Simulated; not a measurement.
# CFSiSn at 2 levels of theory: results, times and hardware

CFSiSn (SMILES [F][Sn][C]#[Si]) has 4 atoms, and is taken here as neutral and with spin multiplicity 2. A run at the r²SCAN-D4/def2-SVP level (72 basis functions) finished in 8.4 s, on 1 thread of an Intel Xeon at 2.5 GHz (Skylake/Cascade Lake). Every run below took under a minute.

Neighbour distances: Sn–F 2.13 Å, Sn–C 2.20 Å, Si–C 1.74 Å. Single points, run with an electronic-structure code. Settings: unrestricted. Each one ran with 1 thread of an Intel Xeon at 2.5 GHz (Skylake/Cascade Lake).

| Method | Basis | Energy (hartree) | Wall time | Notes |
| --- | --- | --- | --- | --- |
| r²SCAN-D4 | def2-SVP (72 functions) | −641.41512 | 8.4 s | no search from other starts; core potential |
| HF | STO-3G (46 functions) | −6384.13739 | 21 s |  |

No cost ratio is given, since the runs differ in settings. ⟨S²⟩ of the unrestricted determinant reaches 1.68, against 0.75 for a pure spin state.

The r²SCAN-D4/def2-SVP run was launched with `dft run input.yaml --threads 1 --pin off --max-ram 2610MiB --events-out events.jsonl --progress --plain --runs-dir runs`.

Times are wall-clock times, each measured once on a shared host, where other jobs can slow it. The times of the program are those of a development build of December 2026. Unless noted, its times include a search for a lower state from other starts. The results hold for the settings shown, and need not be converged.
